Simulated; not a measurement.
# The cost of calculations on CH4AlOS

CH4AlOS (SMILES C[O][Al][SH]) has 8 atoms, and is taken here as neutral and with spin multiplicity 2. A run at the CCSD(T)/def2-TZVPP level (202 basis functions) finished in 2.6 min, on 4 threads of an Arm Neoverse V1. Every run below took under five minutes.

Neighbour distances include: Al–S 2.21 Å, Al–O 1.68 Å, C–O 1.40 Å, S–H 1.34 Å. Single points, computed with an electronic-structure code. Settings: unrestricted. Each one ran with 4 threads of an Arm Neoverse V1.

| Method | Basis | Energy (hartree) | Correlation energy (hartree) | Dipole (D) | Wall time | Notes |
| --- | --- | --- | --- | --- | --- | --- |
| BLYP-D4 | def2-TZVPP (202 functions) | −756.45593 | – | – | 2.7 s |  |
| revPBE-D4 | def2-TZVPP (202 functions) | −756.32822 | – | – | 2.7 s |  |
| B97M-V | def2-TZVPP (202 functions) | −756.28715 | – | – | 12 s |  |
| r²SCAN-D4 | def2-TZVPP (202 functions) | −756.36180 | – | 0.45 | 6.5 s | also forces |
| HSE06-D4 | def2-TZVPP (202 functions) | −756.07626 | – | – | 4.0 s |  |
| PBE0-D4 | def2-TZVPP (202 functions) | −756.09579 | – | – | 3.5 s |  |
| ωB97X-V | def2-TZVPP (202 functions) | −756.33026 | – | – | 9.5 s |  |
| PBE-QIDH | def2-TZVPP (202 functions) | −755.90018 | – | – | 4.7 s | 12 frozen orbitals |
| MP2 | def2-QZVPP (374 functions) | −755.35803 | −0.69246 | – | 17 s | 12 frozen orbitals |
| RPA@PBE | def2-TZVPP (202 functions) | −755.66466 | −1.07437 | – | 6.0 s | 12 frozen orbitals |
| CCSD(T) | def2-TZVPP (202 functions) | −755.34666 | −0.70515 | – | 2.6 min | 12 frozen orbitals |

No ratio to BLYP-D4/def2-TZVPP is drawn for the higher levels, because of different settings or searches for a lower state.

The CCSD(T)/def2-TZVPP run was launched with `dft run in.yaml --threads 4 --pin off --events-out ev --progress --plain --max-ram 10444MiB`.

Times are wall-clock times, each measured once on a shared host, where other jobs can slow it. The program was a development build of December 2026, and later builds may differ in speed. Unless noted, its times include a search for a lower state from other starts. Results belong to these settings; their convergence is not shown here.
